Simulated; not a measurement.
How long does CCSD(T) take for C3H8CdO?

C3H8CdO (SMILES C[CH](C)[Cd][OH]) has 13 atoms, and is taken here as neutral and with spin multiplicity 1. A run at the CCSD(T)/def2-SVP level (127 basis functions) finished in 21 s, on 4 threads of an Arm Neoverse V2.

Neighbour distances include: Cd–O 1.98 Å, Cd–C 2.12 Å, C–C 1.52 Å, O–H 0.96 Å. Single points, run with an electronic-structure code. Settings: core potential. Each one ran with 4 threads of an Arm Neoverse V2.

Method     Basis                       Energy (hartree)  Correlation energy (hartree)  HOMO–LUMO gap (eV)  Dipole (D)  Wall time  Notes
LDA        def2-TZVPP (292 functions)  −360.23447        –                             4.56                –           1.6 s
BLYP-D4    def2-TZVPP (292 functions)  −362.09556        –                             4.48                –           2.5 s
B97M-V     def2-TZVPP (292 functions)  −362.17174        –                             4.78                –           12 s
r²SCAN-D4  def2-TZVPP (292 functions)  −362.14685        –                             5.06                2.39        5.5 s      also forces
HSE06-D4   def2-TZVPP (292 functions)  −361.95620        –                             5.69                –           3.6 s
PBE0-D4    def2-TZVPP (292 functions)  −361.96877        –                             6.45                –           3.3 s
ωB97X-V    def2-TZVPP (292 functions)  −362.10895        –                             10.45               –           9.5 s
B2PLYP     def2-TZVPP (292 functions)  −361.95285        –                             –                   –           7.0 s      4 frozen orbitals
MP2        def2-TZVPP (292 functions)  −361.55567        −1.51126                      –                   –           4.1 s      4 frozen orbitals
RPA@PBE    def2-TZVPP (292 functions)  −362.21562        −2.23690                      –                   –           7.5 s      4 frozen orbitals
CCSD(T)    def2-SVP (127 functions)    −360.85199        −1.07306                      –                   –           21 s       4 frozen orbitals

With matching settings and hardware, B2PLYP/def2-TZVPP took about 4.4 times as long as LDA/def2-TZVPP, MP2/def2-TZVPP about 2.5 times and RPA@PBE/def2-TZVPP about 4.7 times. No ratio to LDA/def2-TZVPP is drawn for r²SCAN-D4/def2-TZVPP or CCSD(T)/def2-SVP, since the runs differ in settings.

The CCSD(T)/def2-SVP run was launched with:
    dft run in.yaml --threads 4 --pin off --events-out ev --progress --plain --max-ram 11315MiB

Each time is the wall time of a single run on a shared host, where other jobs can slow it. The times of the program are those of a development build of December 2026. Unless noted, its times include a search for a lower state from other starts. The results hold for the settings shown, and need not be converged.
